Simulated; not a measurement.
# Timings for AlSnSiH3F2: HF and r²SCAN

AlSnSiH3F2 has 8 atoms, and is taken here as neutral and with spin multiplicity 1. A run at the r²SCAN-D4/def2-SVP level (105 basis functions) took 1.3 s, on 2 threads of an Intel Xeon 6975P-C (Granite Rapids).

Neighbour distances include: Sn–Si 2.59 Å, Al–Sn 3.22 Å, Al–F 1.66 to 1.72 Å, Si–H 1.55 Å. Single points, run with an electronic-structure code. Each run used 2 threads of an Intel Xeon 6975P-C (Granite Rapids).

| Method | Basis | Energy (hartree) | HOMO–LUMO gap (eV) | Wall time | Notes |
| --- | --- | --- | --- | --- | --- |
| r²SCAN-D4 | def2-SVP (105 functions) | −947.39278 | 0.92 | 1.3 s | no search from other starts; core potential |
| HF | STO-3G (58 functions) | −6685.68298 | – | 0.73 s |  |

No ratio is drawn from the two times, since the runs differ in settings.

The r²SCAN-D4/def2-SVP run was launched with `dft run input.yaml --threads 2 --pin off --max-ram 4350MiB --events-out events.jsonl --progress --plain --runs-dir runs`.

Each time is the wall time of a single run on a host shared with other jobs, which makes it rough. The program was a development build of December 2026, and later builds may differ in speed. Unless noted, its times include a search for a lower state from other starts. Results belong to these settings; their convergence is not shown here.
